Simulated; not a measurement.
# How long does HSE06 take for ScGaO3?

The system is a crystal of composition ScGaO3. A run at the HSE06 level (5 atoms, 4×4×4 k mesh) finished in 10 s, on 4 threads of an Arm Neoverse V1. Every run below took under a minute.

Cell: 5 atoms, space group Pm-3m, edges of 3.738 Å, angles of 90°, 10.45 Å³ per atom. Single points with forces and stress, computed with an electronic-structure code. Settings: no spin polarisation.

| Method | Basis | k mesh | Gap (eV) | Pressure (GPa) | Wall time | Hardware | Notes |
| --- | --- | --- | --- | --- | --- | --- | --- |
| PBE | PAW, 420 eV | 6×6×6 | 1.40 | 7.0 | 0.72 s | 4 threads, Arm Neoverse V1 |  |
| r²SCAN | PAW, 500 eV | 8×8×8 | 1.72 | 0.0 | 1.9 s | 4 threads, Intel Xeon Platinum 8488C (Sapphire Rapids) | also bands on a path |
| HSE06 | PAW, 420 eV | 4×4×4 | 2.70 | −0.8 | 10 s | 4 threads, Arm Neoverse V1 | also fields on a grid |

No ratio to PBE is drawn for r²SCAN or HSE06, since the runs differ in hardware or settings.

The HSE06 run was launched with `dft run input.yaml --threads 4 --pin off --max-ram 4608MiB --backend cpu --events-out ev --progress --plain --runs-dir out`.

Times are wall-clock times, each measured once on a host shared with other jobs, which makes it rough. The times of the program are those of a development build of December 2026. Gaps are read on the k mesh, which can miss the band edges. The results hold for the settings shown, and need not be converged.
